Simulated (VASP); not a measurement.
# What PBE and r²SCAN cost for CaMoCo

The system is a crystal of composition CaMoCo. A run at the r²SCAN level (6 atoms, 5×5×3 k mesh) needed 12 min in VASP, with 1 MPI rank on an Intel Xeon.

Cell: 6 atoms, space group Pmmn, edges of 5.084, 4.899 and 8.575 Å, angles of 90°, 35.59 Å³ per atom. Single point with forces, stress and populations, computed with VASP 6.6.1. Settings: plane waves to 520 eV with PAW (Ca_sv, Co, Mo_sv); a 4×4×2 shifted k mesh; noncollinear spin. PBE+U+SOC (U = 4.86 eV on Mo) took 13 min with 4 MPI ranks on an Intel Xeon Platinum 8375C (Ice Lake). Result: pressure −10.9 GPa, largest force 0.899 eV/Å.

The forces show that the atoms are well away from equilibrium.

Another cell: 6 atoms, space group Pmmn, edges of 5.103, 4.917 and 8.607 Å, angles of 90°, 36.00 Å³ per atom. Single point with forces and stress, run with VASP 6.6.1. Settings: plane waves to 660 eV with PAW (Ca_sv, Co, Mo_sv); a 5×5×3 k mesh; no spin polarisation. r²SCAN took 12 min with 1 MPI rank on an Intel Xeon. Result: no gap, pressure −16.4 GPa, largest force 2.079 eV/Å.

The forces show that the atoms are well away from equilibrium. The time of r²SCAN includes a first step with PBE, which took 3.4 min.

Each step of the r²SCAN run was launched with `mpirun -np 1 vasp_std > vasp.out`.

Times are wall-clock times, each measured once on a host shared with other jobs, which makes it rough. Results belong to these settings; their convergence is not shown here.
